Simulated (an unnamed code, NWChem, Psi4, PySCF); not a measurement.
# What PBE and CCSD(T) cost for N2O

N2O has 3 atoms, and is taken here with a charge of +1 and with spin multiplicity 2. A run at the CCSD(T)/cc-pVTZ level (90 basis functions) needed 55 s in the unnamed code, on 1 thread of an Arm Neoverse V1.

Neighbour distances: N–O 1.17 Å, N–N 1.12 Å. Single points, computed with the unnamed code. Settings: unrestricted.

| Method | Basis | Energy (hartree) | Correlation energy (hartree) | Wall time | Hardware | Notes |
| --- | --- | --- | --- | --- | --- | --- |
| PBE | cc-pVTZ (90 functions) | −184.08657 | – | 30 s | 1 thread, Arm Neoverse V1 |  |
| SVWN5 | cc-pVTZ (90 functions) | −182.87358 | – | 45 s | 1 thread, Arm Neoverse V1 |  |
| r²SCAN | cc-pVTZ (90 functions) | −184.18024 | – | 2.5 min | 1 thread, Arm Neoverse V1 |  |
| HF | cc-pVTZ (90 functions) | −183.34435 | – | 5.4 s | 1 thread, Arm Neoverse V1 |  |
| B3LYP | cc-pVTZ (90 functions) | −184.26086 | – | 85 s | 1 thread, Arm Neoverse V1 |  |
| HSE06 | cc-pVTZ (90 functions) | −184.05814 | – | 2.3 min | 1 thread, Arm Neoverse V1 |  |
| PBE0 | cc-pVTZ (90 functions) | −184.06603 | – | 1.8 min | 1 thread, Arm Neoverse V1 |  |
| PBE-QIDH | cc-pVTZ (90 functions) | −184.02423 | – | 2.5 min | 1 thread, Arm Neoverse V1 | 3 frozen orbitals |
| MP2 | cc-pVTZ (90 functions) | −183.88209 | −0.53774 | 38 s | 1 thread, Arm Neoverse V1 | 3 frozen orbitals |
| RPA@PBE | cc-pVTZ (90 functions) | −184.17409 | −0.88577 | 60 s | 1 thread, Arm Neoverse V1 | 3 frozen orbitals |
| CCSD(T) | cc-pVTZ (90 functions) | −183.93665 | −0.59230 | 55 s | 1 thread, Arm Neoverse V1 | 3 frozen orbitals |
| CCSDT | STO-3G (15 functions) | −181.07091 | −0.20127 | 3.3 s | 1 thread, Intel Xeon Platinum 8375C (Ice Lake) | 3 frozen orbitals |
| CCSDT(Q) | STO-3G (15 functions) | −181.07239 | −0.20276 | 6.0 s | 1 thread, Intel Xeon Platinum 8375C (Ice Lake) | 3 frozen orbitals |
| full CI | STO-3G (15 functions) | −181.07267 | – | 3.0 s | 1 thread, Intel Xeon Platinum 8375C (Ice Lake) | 3 frozen orbitals |

No ratio to PBE/cc-pVTZ is drawn for the higher levels, because of different hardware or settings or searches for a lower state. ⟨S²⟩ of the unrestricted determinant reaches 0.98, against 0.75 for a pure spin state. MP2/cc-pVTZ gives 91 % of the correlation energy of CCSD(T)/cc-pVTZ. The T1 diagnostic reaches 0.046, so coupled cluster is less dependable here than usual.

The geometry is the same as above. Single points, run with Psi4 1.11. Settings: cc-pVTZ (90 functions); unrestricted.

| Method | Energy (hartree) | Correlation energy (hartree) | Hardware | Notes |
| --- | --- | --- | --- | --- |
| PBE | −184.08657 | – | 1 thread, AMD EPYC 7R43 (Zen 3) |  |
| r²SCAN | −184.18023 | – | 1 thread, AMD EPYC 7R43 (Zen 3) |  |
| HF | −183.34435 | – | 1 thread, Intel Xeon Platinum 8259CL (Cascade Lake) | also forces |
| ωB97M-V | −184.21827 | – | 1 thread, Intel Xeon at 2.5 GHz (Skylake/Cascade Lake) |  |
| B2PLYP | −184.14161 | – | 1 thread, Intel Xeon at 2.5 GHz (Skylake/Cascade Lake) | 3 frozen orbitals; density fitting for correlation |
| MP2 | −183.88209 | −0.53774 | 1 thread, Intel Xeon Platinum 8259CL (Cascade Lake) | 3 frozen orbitals |
| MP3 | −183.88793 | −0.54358 | 1 thread, Intel Xeon 6975P-C (Granite Rapids) | 3 frozen orbitals |
| CCSD(T) | −183.93665 | −0.59230 | 1 thread, Intel Xeon Platinum 8259CL (Cascade Lake) | 3 frozen orbitals |

No ratio to PBE is drawn for the higher levels, since the runs differ in hardware or settings. ⟨S²⟩ of the unrestricted determinant reaches 0.95, against 0.75 for a pure spin state. MP2 gives 91 % of the correlation energy of CCSD(T). The T1 diagnostic reaches 0.058, so coupled cluster is less dependable here than usual.

The geometry is the same as above. Single points, computed with PySCF 2.14.0. Settings: STO-6G (15 functions); unrestricted. Hardware for each run: 1 thread of an Arm Neoverse V1.

| Method | Energy (hartree) | Correlation energy (hartree) | Notes |
| --- | --- | --- | --- |
| PBE | −183.29808 | – |  |
| r²SCAN | −183.42671 | – |  |
| B3LYP | −183.45909 | – |  |
| B2PLYP | −183.25165 | – | 3 frozen orbitals |
| MP2 | −182.77217 | −0.15488 | 3 frozen orbitals |
| CISD | −182.79540 | −0.17811 | 3 frozen orbitals |
| CCSD(T) | −182.81909 | −0.20181 | 3 frozen orbitals |
| CCSDT | −182.82038 | −0.20309 | 3 frozen orbitals |

⟨S²⟩ of the unrestricted determinant reaches 1.01, against 0.75 for a pure spin state. CCSDT lies 1.29 millihartree below CCSD(T). The T1 diagnostic reaches 0.048, so coupled cluster is less dependable here than usual.

The geometry is the same as above. Single points, run with NWChem 7.3.0. Settings: cc-pVTZ (90 functions); unrestricted.

| Method | Energy (hartree) | Correlation energy (hartree) | Hardware | Notes |
| --- | --- | --- | --- | --- |
| PBE | −184.08657 | – | 1 thread, Intel Xeon Platinum 8259CL (Cascade Lake) |  |
| r²SCAN | −184.18024 | – | 1 thread, Intel Xeon Platinum 8259CL (Cascade Lake) |  |
| HF | −183.34435 | – | 1 thread, Intel Xeon Platinum 8259CL (Cascade Lake) |  |
| ωB97X | −184.21362 | – | 1 thread, AMD EPYC 9R45 (Zen 5) |  |
| B2PLYP | −184.14160 | – | 1 thread, AMD EPYC 9R45 (Zen 5) | 3 frozen orbitals |
| MP2 | −183.88209 | −0.53774 | 1 thread, Intel Xeon Platinum 8259CL (Cascade Lake) | 3 frozen orbitals |

⟨S²⟩ of the unrestricted determinant reaches 0.95, against 0.75 for a pure spin state.

The CCSD(T)/cc-pVTZ (unnamed code) run was launched with `dft run in.yaml --threads 1 --pin off --max-ram 3480MiB --events-out events.jsonl --progress --plain --runs-dir runs`.

Each time is the wall time of a single run on a host shared with other jobs, which makes it rough. The unnamed code was a development build of December 2026, and later builds may differ in speed. Unless noted, its times include a search for a lower state from other starts. Results belong to these settings; their convergence is not shown here.
